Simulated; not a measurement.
# Timings for AlBH3SO: PBE, CCSD(T) and more

AlBH3SO (SMILES B[S][AlH][O-]) has 7 atoms, and is taken here with a charge of −1 and with spin multiplicity 1. A run at the CCSD(T)/def2-TZVPPD level (227 basis functions) needed 56 s, on 2 threads of an Intel Xeon Platinum 8488C (Sapphire Rapids). Every run below took under a minute.

Neighbour distances include: Al–S 2.32 Å, B–S 1.76 Å, Al–O 1.63 Å, Al–H 1.61 Å. Single points, computed with an electronic-structure code. Settings: def2-TZVPPD (227 functions). Each run used 2 threads of an Intel Xeon Platinum 8488C (Sapphire Rapids).

| Method | Energy (hartree) | Correlation energy (hartree) | HOMO–LUMO gap (eV) | Wall time | Notes |
| --- | --- | --- | --- | --- | --- |
| PBE-D4 | −742.26330 | – | – | 2.3 s |  |
| r²SCAN-D4 | −742.58107 | – | – | 3.5 s |  |
| B3LYP-D4 | −742.74870 | – | – | 3.0 s |  |
| PBE0-D4 | −742.31569 | – | 4.18 | 2.9 s |  |
| ωB97M-V | −742.61175 | – | – | 7.5 s |  |
| CCSD(T) | −741.58380 | −0.68430 | – | 56 s | 12 frozen orbitals |

On like hardware and at like settings, r²SCAN-D4 took about 1.5 times as long as PBE-D4, ωB97M-V about 3.3 times and CCSD(T) about 25 times.

The CCSD(T) run was launched with `dft run in.yaml --threads 2 --pin off --events-out ev --progress --plain --max-ram 4352MiB`.

Times are wall-clock times, each measured once on a host shared with other jobs, which makes it rough. The times of the program are those of a development build of December 2026. Unless noted, its times include a search for a lower state from other starts. Results belong to these settings; their convergence is not shown here.
